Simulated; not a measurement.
# What PBE and CCSD(T) cost for SnH4OF

SnH4OF has 7 atoms, and is taken here with a charge of +1 and with spin multiplicity 1. A run at the CCSD(T)/def2-TZVPP level (168 basis functions) took 65 s, on 2 threads of an Arm Neoverse V1. Every run below took under five minutes.

Neighbour distances: Sn–O 2.27 Å, Sn–H 1.76 Å, F–H 0.93 Å, O–H 0.96 to 0.97 Å. No bond of normal length joins SnH3O and HF, which come within 2.48 Å. Single points, computed with an electronic-structure code. Settings: def2-TZVPP (168 functions); core potential. Each one ran with 2 threads of an Arm Neoverse V1.
- PBE-D4: 1.8 s; energy −391.44071 hartree
- r²SCAN-D4: 3.5 s; energy −391.61687 hartree
- B3LYP-D4: 2.6 s; energy −391.70597 hartree
- PBE0-D4: 2.4 s; energy −391.44793 hartree, HOMO–LUMO gap 5.18 eV
- ωB97M-V: 8.5 s; energy −391.51424 hartree
- CCSD(T) (6 frozen orbitals): 65 s; energy −390.70071 hartree, correlation energy −0.84960 hartree

On like hardware and at like settings, r²SCAN-D4 took about 2.0 times as long as PBE-D4, ωB97M-V about 4.9 times and CCSD(T) about 37 times.

The CCSD(T) run was launched with `dft run in.yaml --threads 2 --pin off --events-out ev --progress --plain --max-ram 4352MiB`.

Times are wall-clock times, each measured once on a shared host, where other jobs can slow it. The program was a development build of December 2026, and later builds may differ in speed. Unless noted, its times include a search for a lower state from other starts. The results hold for the settings shown, and need not be converged.
